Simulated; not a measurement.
Mg31HO32: results and run times by method

The system is a supercell of composition Mg31HO32 with a charge of −1 per cell. A relaxation of the atoms at the r²SCAN level (64 atoms, 1×1×1 k mesh) finished in 2.2 min, on 8 threads of an AMD EPYC (Zen 3). Every run below took under five minutes.

Starting cell: 64 atoms, edges of 8.424 Å, angles of 90°, 9.34 Å³ per atom. Relaxations of the atoms, run with an electronic-structure code. Settings: a 1×1×1 k mesh; no spin polarisation; symmetry off.

Method  Basis        Gap (eV)  Wall time  Hardware
PBE     PAW, 420 eV  4.60      19 s       8 threads, Arm Neoverse V1
r²SCAN  PAW, 500 eV  5.48      2.2 min    8 threads, AMD EPYC (Zen 3)

No cost ratio is given, since the runs differ in hardware and settings.

The r²SCAN run was launched with:
    dft run input.yaml --threads 8 --pin off --max-ram 18432MiB --backend cpu --events-out ev --progress --plain --runs-dir out

Each time is the wall time of a single run on a host shared with other jobs, which makes it rough. The times of the program are those of a development build of December 2026. Gaps lie between the cell's highest filled and lowest empty level on the k mesh. The 1×1×1 mesh is coarse, and a denser one would cost more. Results belong to these settings; their convergence is not shown here.
